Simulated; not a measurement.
Timings for GeSiH3TeF: HF and r²SCAN

GeSiH3TeF (SMILES [F][Ge]1=[TeH][SiH2]1) has 7 atoms, and is taken here as neutral and with spin multiplicity 1. A run at the r²SCAN-D4/def2-SVP level (105 basis functions) finished in 2.4 s, on 2 threads of an Arm Neoverse V1.

Neighbour distances include: Ge–Te 2.80 Å, Si–Te 2.61 Å, Ge–Si 2.43 Å, Ge–F 1.86 Å. Single points, computed with an electronic-structure code. Each one ran with 2 threads of an Arm Neoverse V1.

Method     Basis                     Energy (hartree)  Wall time  Notes
r²SCAN-D4  def2-SVP (105 functions)  −2735.79449       2.4 s      no search from other starts; core potential
HF         STO-3G (62 functions)     −8984.26034       0.66 s

No cost ratio is given, since the runs differ in settings.

The r²SCAN-D4/def2-SVP run was launched with:
    dft run input.yaml --threads 2 --pin off --max-ram 4350MiB --events-out events.jsonl --progress --plain --runs-dir runs

Each time is the wall time of a single run on a host shared with other jobs, which makes it rough. The times of the program are those of a development build of December 2026. Unless noted, its times include a search for a lower state from other starts. The results hold for the settings shown, and need not be converged.
